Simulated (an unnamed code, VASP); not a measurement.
Timings for SBr: HSE06 and more

The system is a crystal of composition SBr. A run at the HSE06 level (8 atoms, 2×6×6 k mesh) needed 19 min in the unnamed code, on 2 threads of an Intel Xeon Platinum 8259CL (Cascade Lake).

Cell: 8 atoms, space group Aea2, edges of 13.930, 4.343 and 4.343 Å, angles of 105.1°, 90° and 90°, 31.71 Å³ per atom. Single points with forces, stress, DOS, Bader charges, populations and fields on a grid, computed with the unnamed code. Settings: no spin polarisation. Hardware for each run: 2 threads of an Intel Xeon Platinum 8259CL (Cascade Lake).

Method  Basis                         k mesh  Gap (eV)  Pressure (GPa)  Largest force (eV/Å)  Wall time  Notes
r²SCAN  PAW (an earlier set), 500 eV  2×8×8   2.33      0.0             0.011                 3.1 min    also bands on a path
HSE06   PAW (an earlier set), 420 eV  2×6×6   3.15      −0.2            0.418                 19 min     also bands on a path
PBE0    PAW (an earlier set), 420 eV  2×6×6   3.88      −0.2            0.450                 7.7 min

No ratio to r²SCAN is drawn for HSE06 or PBE0, since the runs differ in settings.

Starting cell: 8 atoms, space group Aea2, edges of 13.490, 4.289 and 4.289 Å, angles of 104.6°, 90° and 90°, 30.02 Å³ per atom. Relaxation of cell and atoms, computed with the unnamed code. Settings: plane waves to 500 eV with PAW (an earlier set); a 2×6×6 k mesh; no spin polarisation. r²SCAN took 3.1 min on 2 threads of an Intel Xeon Platinum 8259CL (Cascade Lake). Result: relaxed volume 31.71 Å³/atom, gap 2.33 eV.

The cell is the same as at the start just above. Single point with forces, stress and fields on a grid, computed with VASP 6.6.1. Settings: plane waves to 520 eV with PAW (Br, S); a 2×7×7 k mesh; no spin polarisation; PBE with 1 MPI rank on an Intel Xeon Platinum 8488C (Sapphire Rapids). Result: gap 2.17 eV, pressure 2.2 GPa, largest force 0.523 eV/Å.

The forces show that the atoms are well away from equilibrium. A busy host probably lengthened the run of PBE.

The HSE06 run was launched with:
    dft run input.yaml --threads 2 --pin off --max-ram 5632MiB --backend cpu --events-out ev --progress --plain --runs-dir out

Each time is the wall time of a single run on a host shared with other jobs, which makes it rough. The times of the unnamed code are those of a development build of December 2026. Gaps are read on the k mesh, which can miss the band edges. Results belong to these settings; their convergence is not shown here.
